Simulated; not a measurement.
How long does PBE0 take for CH9B2NSi?

CH9B2NSi (SMILES BNBC[SiH3]) has 14 atoms, and is taken here as neutral and with spin multiplicity 3, which need not be its ground state. A run at the PBE0/def2-SVPD level (176 basis functions) took 23 s, on 2 threads of an Intel Xeon at 2.7 GHz.

Neighbour distances include: Si–C 1.89 Å, B–N 1.41 to 1.43 Å, B–C 1.56 Å, Si–H 1.49 to 1.50 Å. Single point, run with an electronic-structure code. Settings: def2-SVPD (176 functions); unrestricted. PBE0 took 23 s on 2 threads of an Intel Xeon at 2.7 GHz. Result: energy −436.81217 hartree.

Another geometry was used too. Neighbour distances include: Si–C 1.91 Å, B–N 1.40 to 1.42 Å, B–C 1.56 Å, Si–H 1.46 to 1.47 Å. Single point, run with an electronic-structure code. Settings: def2-SVP (119 functions); unrestricted; no search from other starts. r²SCAN-D4 took 3.3 s on 2 threads of an Intel Xeon at 2.7 GHz. Result: energy −437.00349 hartree.

The PBE0/def2-SVPD run was launched with:
    dft run input.yaml --threads 2 --pin off --max-ram 4350MiB --events-out events.jsonl --progress --plain --runs-dir runs

Each time is the wall time of a single run on a shared host, where other jobs can slow it. The program was a development build of December 2026, and later builds may differ in speed. Unless noted, its times include a search for a lower state from other starts. The results hold for the settings shown, and need not be converged.
